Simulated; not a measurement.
How long does HSE06 take for AgSi8O16?

The system is a supercell of composition AgSi8O16 with a charge of −1 per cell. A run at the HSE06 level (25 atoms, 1×1×1 shifted k mesh) finished in 13 s, on 8 threads of an Arm Neoverse V2, building on an earlier run. Every run below took under a minute.

Cell: 25 atoms, edges of 8.726, 8.726 and 7.186 Å, angles of 65.7°, 65.7° and 48.6°, 14.65 Å³ per atom. Single points with forces, computed with an electronic-structure code. Settings: a 1×1×1 shifted k mesh; no spin polarisation. Each run used 8 threads of an Arm Neoverse V2.

Method  Basis                         Gap (eV)  Largest force (eV/Å)  Wall time  Notes
PBE     PAW (an earlier set), 550 eV  2.95      0.013                 2.2 s
r²SCAN  PAW (an earlier set), 500 eV  3.18      0.407                 3.1 s
HSE06   PAW (an earlier set), 420 eV  3.78      0.480                 13 s       started from an earlier run; also populations and analysis of states

No ratio to PBE is drawn for r²SCAN or HSE06, since the runs differ in settings.

The HSE06 run was launched with:
    dft run input.yaml --threads 8 --pin off --max-ram 19783MiB --backend cpu --events-out ev --progress --plain --runs-dir out

Each time is the wall time of a single run on a host shared with other jobs, which makes it rough. The program was a development build of December 2026, and later builds may differ in speed. Gaps lie between the cell's highest filled and lowest empty level on the k mesh. The 1×1×1 mesh is coarse, and a denser one would cost more. The results hold for the settings shown, and need not be converged.
